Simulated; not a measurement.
# CaCN2: results and run times by method

The system is a crystal of composition CaCN2. A run at the HSE06 level (4 atoms, 6×6×4 k mesh) took 35 s, on 2 threads of an Arm Neoverse N1. Every run below took under a minute.

Cell: 4 atoms, space group P-4m2, edges of 2.586, 2.586 and 5.489 Å, angles of 90°, 9.18 Å³ per atom. Single points with forces and stress, computed with an electronic-structure code. Settings: no spin polarisation.

| Method | Basis | k mesh | Gap (eV) | Pressure (GPa) | Largest force (eV/Å) | Wall time | Hardware | Notes |
| --- | --- | --- | --- | --- | --- | --- | --- | --- |
| PBE | PAW, 420 eV | 6×6×4 | none | 2.7 | 0.173 | 0.70 s | 4 threads, Arm Neoverse V2 |  |
| r²SCAN | PAW, 500 eV | 10×10×6 | none | −0.4 | 0.117 | 16 s | 2 threads, Arm Neoverse N1 | also bands on a path |
| HSE06 | PAW, 420 eV | 6×6×4 | none | −3.5 | 0.214 | 35 s | 2 threads, Arm Neoverse N1 |  |

No ratio to PBE is drawn for r²SCAN or HSE06, since the runs differ in hardware or settings.

Starting cell: 4 atoms, space group P-4m2, edges of 2.594, 2.594 and 5.546 Å, angles of 90°, 9.33 Å³ per atom. Relaxation of cell and atoms, run with an electronic-structure code. Settings: plane waves to 500 eV with PAW; an 8×8×4 k mesh; no spin polarisation. r²SCAN took 28 s on 2 threads of an Arm Neoverse N1. Result: relaxed volume 9.18 Å³/atom, no gap.

The HSE06 run was launched with `dft run input.yaml --threads 2 --pin off --max-ram 2211MiB --backend cpu --events-out ev --progress --plain --runs-dir out`.

Each time is the wall time of a single run on a host shared with other jobs, which makes it rough. The times of the program are those of a development build of December 2026. Results belong to these settings; their convergence is not shown here.
